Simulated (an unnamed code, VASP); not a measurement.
# What r²SCAN cost for LiCaBr3

The system is a crystal of composition LiCaBr3. A relaxation of cell and atoms at the r²SCAN+rVV10 level (10 atoms, 4×4×4 k mesh) needed 2.8 min in the unnamed code, on 4 threads of an Arm Neoverse V1.

Starting cell: 10 atoms, space group R-3, edges of 7.039, 7.040 and 7.517 Å, angles of 90°, 117.9° and 120°, 27.16 Å³ per atom. Relaxation of cell and atoms, computed with the unnamed code. Further output: fields on a grid. Settings: plane waves to 500 eV with PAW; a 4×4×4 k mesh; no spin polarisation. r²SCAN+rVV10 took 2.8 min on 4 threads of an Arm Neoverse V1. Result: relaxed volume 27.48 Å³/atom, gap 5.34 eV.

The cell is the same as at the start above. Single point with forces and stress, computed with VASP 6.6.1. Settings: plane waves to 750 eV with PAW (Br, Ca_sv, Li_sv); a 4×4×4 k mesh; no spin polarisation; PBEsol. Result: gap 4.70 eV, pressure 0.1 GPa, largest force 0.016 eV/Å.

The r²SCAN+rVV10 run was launched with `dft run input.yaml --threads 4 --pin off --max-ram 4608MiB --backend cpu --events-out ev --progress --plain --runs-dir out`.

Times are wall-clock times, each measured once on a host shared with other jobs, which makes it rough. The unnamed code was a development build of December 2026, and later builds may differ in speed. Gaps are read on the k mesh, which can miss the band edges. Results belong to these settings; their convergence is not shown here.
